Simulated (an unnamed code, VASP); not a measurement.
# How long does HSE06 take for GaB3As4?

The system is a crystal of composition GaB3As4. A run at the HSE06 level (8 atoms, 4×4×4 k mesh) took 6.4 min in the unnamed code, on 4 threads of an Intel Xeon at 2.5 GHz (Skylake/Cascade Lake).

Cell: 8 atoms, space group I-42m, edges of 6.121 Å, angles of 131.6°, 131.6° and 70.9°, 15.70 Å³ per atom. Single points with forces, stress and bands on a path, run with the unnamed code. Settings: no spin polarisation. Each one ran with 4 threads of an Intel Xeon at 2.5 GHz (Skylake/Cascade Lake).

| Method | Basis | k mesh | Gap (eV) | Pressure (GPa) | Largest force (eV/Å) | Wall time | Notes |
| --- | --- | --- | --- | --- | --- | --- | --- |
| PBE | PAW, 420 eV | 8×8×8 | 0.87 | 2.3 | 0.193 | 27 s |  |
| r²SCAN | PAW, 500 eV | 8×8×8 | 1.08 | 0.0 | 0.003 | 38 s | also fields on a grid |
| HSE06 | PAW, 420 eV | 4×4×4 | 1.49 | −0.5 | 0.126 | 6.4 min | also fields on a grid |
| PBE0 | PAW, 420 eV | 4×4×4 | 2.15 | −0.7 | 0.112 | 6.2 min |  |

No ratio to PBE is drawn for r²SCAN, HSE06 or PBE0, since the runs differ in settings.

Starting cell: 8 atoms, space group I-42m, edges of 6.160 Å, angles of 131.6°, 131.6° and 70.9°, 16.01 Å³ per atom. Relaxation of cell and atoms, computed with VASP 6.6.1. Settings: plane waves to 600 eV with PAW (As, B, Ga_d); a 6×6×6 k mesh; no spin polarisation; r²SCAN. Result: relaxed volume 15.72 Å³/atom, gap 1.07 eV.

The HSE06 run was launched with `dft run input.yaml --threads 4 --pin off --max-ram 6451MiB --backend cpu --events-out ev --progress --plain --runs-dir out`.

Each time is the wall time of a single run on a host shared with other jobs, which makes it rough. The unnamed code was a development build of December 2026, and later builds may differ in speed. Gaps are read on the k mesh, which can miss the band edges. The results hold for the settings shown, and need not be converged.
